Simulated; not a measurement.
What PBE0 and CCSD(T) cost for SiNOF

SiNOF (SMILES [O-][N+]#[Si]F) has 4 atoms, and is taken here as neutral and with spin multiplicity 3, which need not be its ground state. A run at the CCSD(T)/def2-TZVPP level (135 basis functions) finished in 39 s, on 1 thread of an Intel Xeon 6975P-C (Granite Rapids). Every run below took under a minute.

Neighbour distances: Si–F 1.63 Å, Si–N 1.81 Å, N–O 1.19 Å. Single points, computed with an electronic-structure code. Settings: unrestricted. Hardware for each run: 1 thread of an Intel Xeon 6975P-C (Granite Rapids).

Method   Basis                       Energy (hartree)  Correlation energy (hartree)  Dipole (D)  Wall time  Notes
PBE0     def2-TZVPD (160 functions)  −519.02321        –                             1.25        4.5 s      also forces
CCSD(T)  def2-TZVPP (135 functions)  −518.54517        −0.78353                      –           39 s       8 frozen orbitals

No ratio is drawn from the two times, since the runs differ in settings.

The CCSD(T)/def2-TZVPP run was launched with:
    dft run input.yaml --threads 1 --pin off --max-ram 2610MiB --events-out events.jsonl --progress --plain --runs-dir runs

Times are wall-clock times, each measured once on a host shared with other jobs, which makes it rough. The times of the program are those of a development build of December 2026. Unless noted, its times include a search for a lower state from other starts. Results belong to these settings; their convergence is not shown here.
